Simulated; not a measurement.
# C2H6ClFHfIN at 11 levels of theory: results, times and hardware

C2H6ClFHfIN has 13 atoms, and is taken here as neutral and with spin multiplicity 1. A run at the CCSD(T)/def2-TZVPP level (356 basis functions) finished in 29 s, on one NVIDIA H100 GPU and 2 threads of an AMD EPYC 7R13 (Zen 3).

Neighbour distances include: Hf–I 2.73 Å, Hf–Cl 2.35 Å, Hf–F 1.89 Å, Hf–N 1.98 Å. Single points, run with an electronic-structure code. Settings: core potential. Each one ran with one NVIDIA H100 GPU and 2 threads of an AMD EPYC 7R13 (Zen 3).

| Method | Basis | Energy (hartree) | Correlation energy (hartree) | HOMO–LUMO gap (eV) | Dipole (D) | Wall time | Notes |
| --- | --- | --- | --- | --- | --- | --- | --- |
| LDA | def2-TZVPP (356 functions) | −1036.89814 | – | 3.73 | – | 2.0 s |  |
| BLYP-D4 | def2-TZVPP (356 functions) | −1040.61678 | – | 3.84 | – | 2.3 s |  |
| B97M-V | def2-TZVPP (356 functions) | −1040.57472 | – | 4.38 | – | 3.1 s |  |
| r²SCAN-D4 | def2-TZVPP (356 functions) | −1040.73923 | – | 4.28 | 3.34 | 3.1 s | also forces |
| BHLYP-D4 | def2-TZVPP (356 functions) | −1040.48871 | – | 7.94 | – | 2.5 s |  |
| HSE06-D4 | def2-TZVPP (356 functions) | −1040.32279 | – | 5.11 | – | 2.6 s |  |
| PBE0-D4 | def2-TZVPP (356 functions) | −1040.34545 | – | 5.87 | – | 1.9 s |  |
| B2PLYP | def2-TZVPP (356 functions) | −1040.17516 | – | – | – | 2.8 s | 13 frozen orbitals |
| MP2 | def2-QZVPP (641 functions) | −1039.30212 | −2.12056 | – | – | 8.0 s | 13 frozen orbitals |
| RPA@PBE | def2-TZVPP (356 functions) | −1039.74337 | −2.68460 | – | – | 3.9 s | 13 frozen orbitals |
| CCSD(T) | def2-TZVPP (356 functions) | −1039.04598 | −1.88974 | – | – | 29 s | 13 frozen orbitals |

No ratio to LDA/def2-TZVPP is drawn for the higher levels, because of different settings or a GPU on a shared host.

The CCSD(T)/def2-TZVPP run was launched with `dft run in.yaml --threads 2 --pin off --events-out ev --progress --plain --max-ram 22528MiB --backend cuda --devices 0, --max-vram 18GiB`.

Times are wall-clock times, each measured once on a shared host, where other jobs can slow it. Other jobs may have used the GPU too. The program was a development build of December 2026, and later builds may differ in speed. Unless noted, its times include a search for a lower state from other starts. Results belong to these settings; their convergence is not shown here.
